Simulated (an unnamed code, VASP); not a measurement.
# The cost of calculations on GeF2

The system is a slab of composition GeF2. A run at the HSE06 level (3 atoms, 6×6×1 k mesh) finished in 40 s in the unnamed code, on one NVIDIA H100 GPU and 2 threads of an AMD EPYC 7R13 (Zen 3).

Cell: 3 atoms, edges of 3.332, 3.332 and 28.026 Å, angles of 90°, 90° and 120°. Single points with forces, stress and bands on a path, computed with the unnamed code. Settings: no spin polarisation.

| Method | Basis | k mesh | Gap (eV) | Largest force (eV/Å) | Wall time | Hardware | Notes |
| --- | --- | --- | --- | --- | --- | --- | --- |
| PBE | PAW, 420 eV | 12×12×1 | 2.84 | 0.227 | 5.6 s | 2 threads, AMD EPYC 7R13 (Zen 3) |  |
| r²SCAN | PAW, 500 eV | 12×12×1 | 3.08 | 0.001 | 11 s | 2 threads, AMD EPYC 7R13 (Zen 3) |  |
| HF | PAW, 420 eV | 6×6×1 | 10.45 | 0.078 | 36 s | 1 × NVIDIA H100 + 2 threads, AMD EPYC 7R13 (Zen 3) | also fields on a grid |
| HSE06 | PAW, 420 eV | 6×6×1 | 3.85 | 0.073 | 40 s | 1 × NVIDIA H100 + 2 threads, AMD EPYC 7R13 (Zen 3) |  |
| PBE0 | PAW, 420 eV | 6×6×1 | 4.59 | 0.079 | 31 s | 1 × NVIDIA H100 + 2 threads, AMD EPYC 7R13 (Zen 3) |  |

No ratio to PBE is drawn for r²SCAN, HSE06 or PBE0, since the runs differ in hardware or settings.

Another structure of this composition, at the start: 3 atoms, edges of 3.592, 3.592 and 27.733 Å, angles of 90°, 90° and 120°. Relaxations of the atoms and part of the cell, computed with the unnamed code. Settings: a 12×12×1 k mesh; no spin polarisation. Each one ran with one NVIDIA H100 GPU and 2 threads of an AMD EPYC 7R13 (Zen 3).

| Method | Basis | Gap (eV) | Wall time | Notes |
| --- | --- | --- | --- | --- |
| PBEsol | PAW, 420 eV | 2.52 | 35 s | also fields on a grid |
| r²SCAN | PAW, 500 eV | 2.86 | 20 s |  |

No cost ratio is given, since the runs differ in settings.

Another structure of this composition: 3 atoms, edges of 3.570, 3.570 and 27.733 Å, angles of 90°, 90° and 120°. Single points with forces and stress, computed with VASP 6.6.1. Settings: no spin polarisation. Hardware for each run: 1 MPI rank on an Intel Xeon.

| Method | Basis | k mesh | Gap (eV) | Largest force (eV/Å) | Notes |
| --- | --- | --- | --- | --- | --- |
| PBE | PAW (F, Ge_d), 520 eV | 12×12×1 | 2.59 | 0.226 |  |
| r²SCAN | PAW (F, Ge_d), 580 eV | 12×12×1 | 2.86 | 0.006 | also fields on a grid |
| HF | PAW (F, Ge_d), 520 eV | 6×6×1 | 10.32 | 0.103 |  |
| HSE06 | PAW (F, Ge_d), 520 eV | 6×6×1 | 3.78 | 0.028 |  |

Starting cell: 3 atoms, edges of 3.332, 3.332 and 28.026 Å, angles of 90°, 90° and 120°. Relaxation of the atoms and part of the cell, run with the unnamed code. Settings: plane waves to 420 eV with PAW; a 6×6×1 k mesh; no spin polarisation. HSE06 took 2.5 min on one NVIDIA H100 GPU and 2 threads of an AMD EPYC 7R13 (Zen 3). Result: gap 3.93 eV.

Each step of the HSE06 (VASP) run was launched with `mpirun -np 1 vasp_std > vasp.out`.

Times are wall-clock times, each measured once on a shared host, where other jobs can slow it. Other jobs may have used the GPU too. The times of the unnamed code are those of a development build of December 2026. Gaps lie between the cell's highest filled and lowest empty level on the k mesh. Results belong to these settings; their convergence is not shown here.
